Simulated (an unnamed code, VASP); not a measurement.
# The cost of calculations on ZrSeS

The system is a crystal of composition ZrSeS. A relaxation of cell and atoms at the r²SCAN+rVV10 level (6 atoms, 6×6×4 k mesh) took 63 min in VASP, with 1 MPI rank on an AMD EPYC (Zen 5).

Starting cell: 6 atoms, space group P4/nmm, edges of 4.112, 4.112 and 6.910 Å, angles of 90°, 19.47 Å³ per atom. Relaxation of cell and atoms, run with VASP 6.6.1. Settings: plane waves to 550 eV with PAW (S, Se, Zr_sv); a 6×6×4 k mesh; no spin polarisation. r²SCAN+rVV10 took 63 min with 1 MPI rank on an AMD EPYC (Zen 5). Result: relaxed volume 20.36 Å³/atom, gap 0.36 eV.

The time of r²SCAN+rVV10 includes a first relaxation with PBE, which took 8.9 min.

Starting cell: 6 atoms, space group P4/nmm, edges of 4.415, 4.415 and 7.792 Å, angles of 90°, 25.31 Å³ per atom. Relaxation of cell and atoms, computed with the unnamed code. Settings: plane waves to 420 eV with PAW; a 6×6×4 k mesh; no spin polarisation; PBEsol. Result: relaxed volume 19.25 Å³/atom, gap 0.50 eV.

Each step of the r²SCAN+rVV10 run was launched with `mpirun -np 1 vasp_std > vasp.out`.

Each time is the wall time of a single run on a host shared with other jobs, which makes it rough. The unnamed code was a development build of December 2026. Gaps are read on the k mesh, which can miss the band edges. Results belong to these settings; their convergence is not shown here.
